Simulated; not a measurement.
# What r²SCAN and CCSD(T) cost for C3H7FO4S

C3H7FO4S (SMILES CCOC(F)S(=O)(=O)O) has 16 atoms, and is taken here as neutral and with spin multiplicity 1. A run at the CCSD(T)/def2-SVP level (165 basis functions) needed 1.7 min, on 4 threads of an Arm Neoverse V1. Every run below took under five minutes.

Neighbour distances include: S–O 1.47 to 1.66 Å, C–S 1.89 Å, C–F 1.37 Å, C–O 1.35 to 1.45 Å. Single points, run with an electronic-structure code. Each run used 4 threads of an Arm Neoverse V1.

| Method | Basis | Energy (hartree) | Correlation energy (hartree) | Wall time | Notes |
| --- | --- | --- | --- | --- | --- |
| MP2 | def2-TZVPP (388 functions) | −916.17546 | −1.90911 | 16 s | 13 frozen orbitals |
| CCSD(T) | def2-SVP (165 functions) | −915.02476 | −1.58935 | 1.7 min | 13 frozen orbitals |

No ratio is drawn from the two times, since the runs differ in settings.

Another geometry was used too. Neighbour distances include: S–O 1.43 to 1.60 Å, C–S 1.87 Å, C–F 1.35 Å, C–O 1.35 to 1.43 Å. Single point, computed with an electronic-structure code. Settings: def2-SVP (165 functions); no search from other starts. r²SCAN-D4 took 2.7 s on 4 threads of an Arm Neoverse V1. Result: energy −916.57514 hartree.

The CCSD(T)/def2-SVP run was launched with `dft run input.yaml --threads 4 --pin off --max-ram 7830MiB --events-out events.jsonl --progress --plain --runs-dir runs`.

Times are wall-clock times, each measured once on a shared host, where other jobs can slow it. The times of the program are those of a development build of December 2026. Unless noted, its times include a search for a lower state from other starts. Results belong to these settings; their convergence is not shown here.
